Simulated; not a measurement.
# The cost of calculations on CH3ClSi3

CH3ClSi3 (SMILES [SiH2]=C=[Si]=[SiH]Cl) has 8 atoms, and is taken here as neutral and with spin multiplicity 1. A run at the r²SCAN-D4/def2-SVP level (101 basis functions) finished in 2.1 s, on 2 threads of an Arm Neoverse V1.

Neighbour distances: Si–Cl 2.20 Å, Si–Si 2.26 Å, Si–C 1.74 to 1.75 Å, Si–H 1.47 to 1.52 Å. Single points, run with an electronic-structure code. Each one ran with 2 threads of an Arm Neoverse V1.

| Method | Basis | Energy (hartree) | Wall time | Notes |
| --- | --- | --- | --- | --- |
| r²SCAN-D4 | def2-SVP (101 functions) | −1367.87951 | 2.1 s | no search from other starts |
| HF | STO-3G (44 functions) | −1350.31187 | 0.26 s |  |

No ratio is drawn from the two times, since the runs differ in settings.

The r²SCAN-D4/def2-SVP run was launched with `dft run input.yaml --threads 2 --pin off --max-ram 4350MiB --events-out events.jsonl --progress --plain --runs-dir runs`.

Each time is the wall time of a single run on a shared host, where other jobs can slow it. The program was a development build of December 2026, and later builds may differ in speed. Unless noted, its times include a search for a lower state from other starts. Results belong to these settings; their convergence is not shown here.
